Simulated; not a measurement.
# The cost of calculations on Co3AuC

The system is a crystal of composition Co3AuC. A run at the r²SCAN level (5 atoms, 10×10×10 k mesh) needed 28 s, on 1 thread of an Arm Neoverse V1. Every run below took under a minute.

Cell: 5 atoms, space group Pm-3m, edges of 3.842 Å, angles of 90°, 11.34 Å³ per atom. Single points with forces and stress, computed with an electronic-structure code. Settings: a 10×10×10 k mesh; no spin polarisation. Hardware for each run: 1 thread of an Arm Neoverse V1.
- PBE (plane waves to 420 eV with PAW): 7.6 s; no gap, pressure −5.1 GPa
- r²SCAN (plane waves to 500 eV with PAW; also fields on a grid): 28 s; no gap, pressure −11.2 GPa

No cost ratio is given, since the runs differ in settings.

The r²SCAN run was launched with `dft run input.yaml --threads 1 --pin off --max-ram 2560MiB --backend cpu --events-out ev --progress --plain --runs-dir out`.

Each time is the wall time of a single run on a host shared with other jobs, which makes it rough. The times of the program are those of a development build of December 2026. The results hold for the settings shown, and need not be converged.
